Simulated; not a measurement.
How long does CCSD(T) take for CH3O3S?

CH3O3S (SMILES [CH2]S(=O)(=O)O) has 8 atoms, and is taken here as neutral and with spin multiplicity 2. A run at the CCSD(T)/def2-TZVPP level (208 basis functions) needed 9.4 min, on 4 threads of an Arm Neoverse N1.

Neighbour distances: S–O 1.42 to 1.59 Å, C–S 1.72 Å, O–H 0.97 Å, C–H 1.08 Å. Single points, run with an electronic-structure code. Settings: unrestricted. Each one ran with 4 threads of an Arm Neoverse N1.

Method        Basis                        Energy (hartree)  Correlation energy (hartree)  Dipole (D)  Wall time  Notes
LDA           def2-TZVPP (208 functions)   −660.51147        –                             –           2.1 s
revPBE-D4     def2-TZVPP (208 functions)   −663.70010        –                             –           4.0 s
B97M-V        def2-TZVPP (208 functions)   −663.66186        –                             –           18 s
r²SCAN-D4     def2-TZVPP (208 functions)   −663.68701        –                             3.74        10 s       also forces
HF            aug-cc-pVDZ (146 functions)  −662.75395        –                             4.46        1.2 s      no search from other starts; density fitting; scalar-relativistic; also forces
CAM-B3LYP-D4  def2-TZVPP (208 functions)   −663.75251        –                             –           7.0 s
HSE06-D4      def2-TZVPP (208 functions)   −663.39636        –                             –           6.5 s
PBE0-D4       def2-TZVPP (208 functions)   −663.41580        –                             –           6.0 s
PBE-QIDH      def2-TZVPP (208 functions)   −663.28679        –                             –           9.0 s      9 frozen orbitals
MP2           def2-QZVPP (388 functions)   −662.94044        −1.12431                      –           31 s       9 frozen orbitals
RPA@PBE       def2-TZVPP (208 functions)   −663.31995        −1.61128                      –           11 s       9 frozen orbitals
CCSD(T)       def2-TZVPP (208 functions)   −662.88505        −1.09547                      –           9.4 min    9 frozen orbitals

No ratio to LDA/def2-TZVPP is drawn for the higher levels, because of different settings or searches for a lower state.

The CCSD(T)/def2-TZVPP run was launched with:
    dft run in.yaml --threads 4 --pin off --events-out ev --progress --plain --max-ram 10444MiB

Each time is the wall time of a single run on a shared host, where other jobs can slow it. The times of the program are those of a development build of December 2026. Unless noted, its times include a search for a lower state from other starts. Results belong to these settings; their convergence is not shown here.
